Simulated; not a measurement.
# NaGaSi2O6: results and run times by method

The system is a crystal of composition NaGaSi2O6. A run at the r²SCAN level (20 atoms, 3×3×4 k mesh) finished in 56 s, on 1 thread of an Arm Neoverse V1. Every run below took under a minute.

Cell: 20 atoms, space group C2/c, edges of 6.564, 6.564 and 5.344 Å, angles of 103.2°, 103.2° and 84.5°, 10.90 Å³ per atom. Single points with forces, stress, populations and field gradients, run with an electronic-structure code. Settings: a 3×3×4 k mesh; no spin polarisation. Each one ran with 1 thread of an Arm Neoverse V1.

| Method | Basis | Gap (eV) | Pressure (GPa) | Largest force (eV/Å) | Wall time |
| --- | --- | --- | --- | --- | --- |
| PBE | PAW, 420 eV | 4.20 | −0.1 | 0.051 | 28 s |
| r²SCAN | PAW, 500 eV | 4.92 | −6.8 | 0.283 | 56 s |

No cost ratio is given, since the runs differ in settings.

The r²SCAN run was launched with `dft run input.yaml --threads 1 --pin off --max-ram 2560MiB --backend cpu --events-out ev --progress --plain --runs-dir out`.

Times are wall-clock times, each measured once on a shared host, where other jobs can slow it. The times of the program are those of a development build of December 2026. Gaps are read on the k mesh, which can miss the band edges. The results hold for the settings shown, and need not be converged.
